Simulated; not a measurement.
How long does CCSD(T) take for C2H8BrNOSi?

C2H8BrNOSi (SMILES CC[Si](N)(O)Br) has 14 atoms, and is taken here as neutral and with spin multiplicity 1. A run at the CCSD(T)/def2-TZVPP level (326 basis functions) finished in 14 s, on one NVIDIA H100 GPU and 2 threads of an AMD EPYC 7R13 (Zen 3). Every run below took under a minute.

Neighbour distances include: Si–Br 2.24 Å, Si–O 1.64 Å, Si–N 1.70 Å, Si–C 1.86 Å. Single points, run with an electronic-structure code. Hardware for each run: one NVIDIA H100 GPU and 2 threads of an AMD EPYC 7R13 (Zen 3).

Method     Basis                       Energy (hartree)  Correlation energy (hartree)  HOMO–LUMO gap (eV)  Dipole (D)  Wall time  Notes
PBE-D4     def2-TZVPP (326 functions)  −3074.12230       –                             5.97                2.44        3.5 s      also forces
r²SCAN-D4  def2-TZVPP (326 functions)  −3074.75912       –                             6.95                2.51        5.5 s      also forces
B3LYP-D4   def2-TZVPP (326 functions)  −3074.98500       –                             7.65                2.47        6.5 s      also forces
PBE0-D4    def2-TZVPP (326 functions)  −3074.26077       –                             8.23                –           4.7 s
ωB97X-V    def2-TZVPP (326 functions)  −3074.56695       –                             12.54               –           6.5 s
B2PLYP     def2-TZVPP (326 functions)  −3074.24078       –                             –                   –           3.0 s      18 frozen orbitals
MP2        def2-QZVPP (627 functions)  −3072.97551       −1.58740                      –                   –           8.0 s      18 frozen orbitals
CCSD(T)    def2-TZVPP (326 functions)  −3072.60920       −1.28988                      –                   –           14 s       18 frozen orbitals

No ratio to PBE-D4/def2-TZVPP is drawn for the higher levels, because of different settings or a GPU on a shared host.

The CCSD(T)/def2-TZVPP run was launched with:
    dft run in.yaml --threads 2 --pin off --events-out ev --progress --plain --max-ram 31744MiB --backend cuda --devices 0, --max-vram 18GiB

Each time is the wall time of a single run on a shared host, where other jobs can slow it. Other jobs may have used the GPU too. The times of the program are those of a development build of December 2026. Unless noted, its times include a search for a lower state from other starts. Results belong to these settings; their convergence is not shown here.
